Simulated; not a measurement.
# Timings for SiHOClF: PBE, CCSD(T) and more

SiHOClF has 5 atoms, and is taken here with a charge of −1 and with spin multiplicity 1. A run at the CCSD(T)/def2-TZVPPD level (196 basis functions) needed 85 s, on 2 threads of an Arm Neoverse V2. Every run below took under five minutes.

Neighbour distances: Si–Cl 2.28 Å, Si–F 1.65 Å, Si–O 1.71 Å, O–H 0.96 Å. Single points, computed with an electronic-structure code. Settings: def2-TZVPPD (196 functions). Each run used 2 threads of an Arm Neoverse V2.

| Method | Energy (hartree) | Correlation energy (hartree) | HOMO–LUMO gap (eV) | Wall time | Notes |
| --- | --- | --- | --- | --- | --- |
| PBE-D4 | −925.16635 | – | – | 2.3 s |  |
| r²SCAN-D4 | −925.53468 | – | – | 5.5 s |  |
| B3LYP-D4 | −925.71363 | – | – | 4.1 s |  |
| PBE0-D4 | −925.22200 | – | 4.67 | 3.7 s |  |
| ωB97M-V | −925.58983 | – | – | 11 s |  |
| CCSD(T) | −924.46398 | −0.86657 | – | 85 s | 12 frozen orbitals |

At the same numerical settings on the same kind of machine, r²SCAN-D4 took about 2.4 times as long as PBE-D4, ωB97M-V about 4.9 times and CCSD(T) about 38 times.

The CCSD(T) run was launched with `dft run in.yaml --threads 2 --pin off --events-out ev --progress --plain --max-ram 4352MiB`.

Each time is the wall time of a single run on a host shared with other jobs, which makes it rough. The times of the program are those of a development build of December 2026. Unless noted, its times include a search for a lower state from other starts. Results belong to these settings; their convergence is not shown here.
